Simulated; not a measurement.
# What PBE and CCSD(T) cost for GaSiH3O4Cl

GaSiH3O4Cl has 10 atoms, and is taken here as neutral and with spin multiplicity 2. A run at the CCSD(T)/def2-TZVPP level (298 basis functions) took 47 s, on one NVIDIA H100 GPU and 1 thread of an AMD EPYC 7R13 (Zen 3). Every run below took under a minute.

Neighbour distances include: Ga–Cl 2.19 Å, Ga–Si 2.75 Å, Ga–O 1.87 to 2.22 Å, Si–O 1.62 to 1.71 Å. Single points, run with an electronic-structure code. Settings: unrestricted. Each run used one NVIDIA H100 GPU and 1 thread of an AMD EPYC 7R13 (Zen 3).

| Method | Basis | Energy (hartree) | Correlation energy (hartree) | Wall time | Notes |
| --- | --- | --- | --- | --- | --- |
| PBE | def2-TZVP (264 functions) | −2976.74708 | – | 7.5 s |  |
| r²SCAN | def2-TZVP (264 functions) | −2977.49221 | – | 8.5 s |  |
| B3LYP | def2-TZVP (264 functions) | −2977.77190 | – | 7.5 s |  |
| PBE0 | def2-TZVP (264 functions) | −2976.84793 | – | 12 s |  |
| ωB97M-V | def2-TZVP (264 functions) | −2977.47725 | – | 17 s |  |
| B2PLYP | def2-TZVP (264 functions) | −2976.84692 | – | 8.0 s | 28 frozen orbitals |
| MP2 | def2-QZVPP (547 functions) | −2974.85313 | −1.42041 | 18 s | 28 frozen orbitals |
| CCSD(T) | def2-TZVPP (298 functions) | −2974.73829 | −1.38249 | 47 s | 28 frozen orbitals |

No ratio to PBE/def2-TZVP is drawn for the higher levels, because of different settings or searches for a lower state.

The CCSD(T)/def2-TZVPP run was launched with `dft run in.yaml --threads 1 --pin off --events-out ev --progress --plain --max-ram 16896MiB --backend cuda --devices 0, --max-vram 18GiB`.

Each time is the wall time of a single run on a shared host, where other jobs can slow it. Other jobs may have used the GPU too. The program was a development build of December 2026, and later builds may differ in speed. Unless noted, its times include a search for a lower state from other starts. Results belong to these settings; their convergence is not shown here.
